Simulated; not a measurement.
# C2SSe: results and run times by method

C2SSe (SMILES S=C=C=[Se]) has 4 atoms, and is taken here as neutral and with spin multiplicity 1. A run at the CCSD(T)/def2-TZVPP level (152 basis functions) finished in 76 s, on 2 threads of an Arm Neoverse V2. Every run below took under ten minutes.

Neighbour distances: C–Se 1.71 Å, C–S 1.57 Å, C–C 1.27 Å. Single points, computed with an electronic-structure code. Settings: def2-TZVPP (152 functions). Each run used 2 threads of an Arm Neoverse V2.
- PBE-D4: 27 s; energy −2875.29390 hartree
- r²SCAN-D4: 2.3 min; energy −2875.82342 hartree
- B3LYP-D4: 49 s; energy −2875.96301 hartree
- PBE0-D4: 21 s; energy −2875.38651 hartree, HOMO–LUMO gap 1.27 eV
- ωB97M-V: 5.6 min; energy −2875.71773 hartree
- CCSD(T) (16 frozen orbitals): 76 s; energy −2873.82406 hartree, correlation energy −0.78758 hartree

On like hardware and at like settings, r²SCAN-D4 took about 5.2 times as long as PBE-D4, ωB97M-V about 13 times and CCSD(T) about 2.9 times.

The CCSD(T) run was launched with `dft run in.yaml --threads 2 --pin off --events-out ev --progress --plain --max-ram 4352MiB`.

Each time is the wall time of a single run on a shared host, where other jobs can slow it. The times of the program are those of a development build of December 2026. Unless noted, its times include a search for a lower state from other starts. Results belong to these settings; their convergence is not shown here.
